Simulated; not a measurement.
What PBE and r²SCAN cost for CaPbF6

The system is a crystal of composition CaPbF6. A run at the r²SCAN level (8 atoms, 6×6×4 k mesh) needed 33 s, on 1 thread of an Intel Xeon Platinum 8259CL (Cascade Lake).

Starting cell: 8 atoms, space group P312, edges of 6.126, 6.126 and 5.126 Å, angles of 90°, 90° and 120°, 20.83 Å³ per atom. Relaxation of cell and atoms, computed with an electronic-structure code. Settings: plane waves to 420 eV with PAW; a 6×6×6 k mesh; no spin polarisation. PBE took 8.3 min on 1 thread of an Intel Xeon Platinum 8259CL (Cascade Lake). Result: relaxed volume 22.60 Å³/atom, gap 3.50 eV.

Another cell: 8 atoms, space group P312, edges of 6.131, 6.131 and 5.554 Å, angles of 90°, 90° and 120°, 22.60 Å³ per atom. Single point with forces and stress, run with an electronic-structure code. Settings: plane waves to 500 eV with PAW; a 6×6×4 k mesh; no spin polarisation. r²SCAN took 33 s on 1 thread of an Intel Xeon Platinum 8259CL (Cascade Lake). Result: gap 4.06 eV, pressure −2.3 GPa, largest force 0.435 eV/Å.

The r²SCAN run was launched with:
    dft run input.yaml --threads 1 --pin off --max-ram 2560MiB --backend cpu --events-out ev --progress --plain --runs-dir out

Times are wall-clock times, each measured once on a host shared with other jobs, which makes it rough. The times of the program are those of a development build of December 2026. Gaps are read on the k mesh, which can miss the band edges. The results hold for the settings shown, and need not be converged.
